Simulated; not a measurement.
# How long does r²SCAN take for TlSiF6?

The system is a crystal of composition TlSiF6. A run at the r²SCAN level (8 atoms, 10×10×10 k mesh) finished in 11 min, on 1 thread of an Intel Xeon at 2.5 GHz (Skylake/Cascade Lake).

Cell: 8 atoms, space group I4/m, edges of 5.758 Å, angles of 121.1°, 121.1° and 88.1°, 16.59 Å³ per atom. Single points with forces, stress, bands on a path, DOS, Bader charges, populations and fields on a grid, computed with an electronic-structure code. Settings: a 10×10×10 k mesh; no spin polarisation. Hardware for each run: 1 thread of an Intel Xeon at 2.5 GHz (Skylake/Cascade Lake).

| Method | Basis | Gap (eV) | Pressure (GPa) | Largest force (eV/Å) | Wall time |
| --- | --- | --- | --- | --- | --- |
| PBE | PAW, 420 eV | none | 0.0 | 0.001 | 7.2 min |
| r²SCAN | PAW, 500 eV | none | −3.7 | 0.384 | 11 min |

No cost ratio is given, since the runs differ in settings.

The r²SCAN run was launched with `dft run input.yaml --threads 1 --pin off --max-ram 2560MiB --backend cpu --events-out ev --progress --plain --runs-dir out`.

Times are wall-clock times, each measured once on a host shared with other jobs, which makes it rough. The program was a development build of December 2026, and later builds may differ in speed. The results hold for the settings shown, and need not be converged.
